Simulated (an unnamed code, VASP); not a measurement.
# AgGa7As8: results and run times by method

The system is a supercell of composition AgGa7As8. A run at the HSE06 level (16 atoms, 2×2×2 k mesh) finished in 28 min in VASP, on one NVIDIA H100 GPU and 4 MPI ranks on an AMD EPYC 7R13 (Zen 3).

Cell: 16 atoms, edges of 8.036 Å, angles of 60°, 22.93 Å³ per atom. Single point with forces and stress, run with VASP 6.6.1. Settings: plane waves to 400 eV with PAW (Ag, As, Ga_d); a 2×2×2 k mesh; no spin polarisation. HSE06 (PRECFOCK = Fast) took 28 min on one NVIDIA H100 GPU and 4 MPI ranks on an AMD EPYC 7R13 (Zen 3). Result: no gap, pressure 0.6 GPa, largest force 0.009 eV/Å.

The time of HSE06 includes a first step with PBE, which took 6.8 min. A busy host probably lengthened the run of HSE06.

Another structure of this composition, at the start: 16 atoms, edges of 7.924 Å, angles of 60°, 21.99 Å³ per atom. Relaxation of the atoms, run with the unnamed code. Settings: plane waves to 420 eV with PAW; a 3×3×3 k mesh; no spin polarisation; LDA. Result: no gap.

Each step of the HSE06 run was launched with `mpirun -np 4 vasp_std > vasp.out`.

Times are wall-clock times, each measured once on a host shared with other jobs, which makes it rough. Other jobs may have used the GPU too. The unnamed code was a development build of December 2026. The 2×2×2 mesh is coarse, and a denser one would cost more. The results hold for the settings shown, and need not be converged.
